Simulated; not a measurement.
# Timings for NbSF3: PBE, PBE0 and more

NbSF3 has 5 atoms, and is taken here with a charge of −1 and with spin multiplicity 2. A run at the PBE0-D4/def2-TZVPD level (206 basis functions) took 19 s, on 2 threads of an Arm Neoverse V2, building on an earlier run. Every run below took under a minute.

Neighbour distances: Nb–S 2.15 Å, Nb–F 1.86 Å. Single points, computed with an electronic-structure code. Settings: def2-TZVPD (206 functions); unrestricted; no search from other starts; core potential; started from an earlier run. Each run used 2 threads of an Arm Neoverse V2.

| Method | Energy (hartree) | Wall time |
| --- | --- | --- |
| PBE-D4 | −754.73854 | 13 s |
| r²SCAN-D4 | −755.04505 | 26 s |
| PBE0-D4 | −754.72124 | 19 s |

No ratio to PBE-D4 is drawn for r²SCAN-D4 or PBE0-D4, because of a start from an earlier run. The highest filled level lies above zero in at least one run, where the extra charge is then held only by the finite basis.

The PBE0-D4 run was launched with `dft run in.yaml --threads 2 --pin off --events-out ev --progress --plain --max-ram 4352MiB`.

Each time is the wall time of a single run on a host shared with other jobs, which makes it rough. The program was a development build of December 2026, and later builds may differ in speed. Results belong to these settings; their convergence is not shown here.
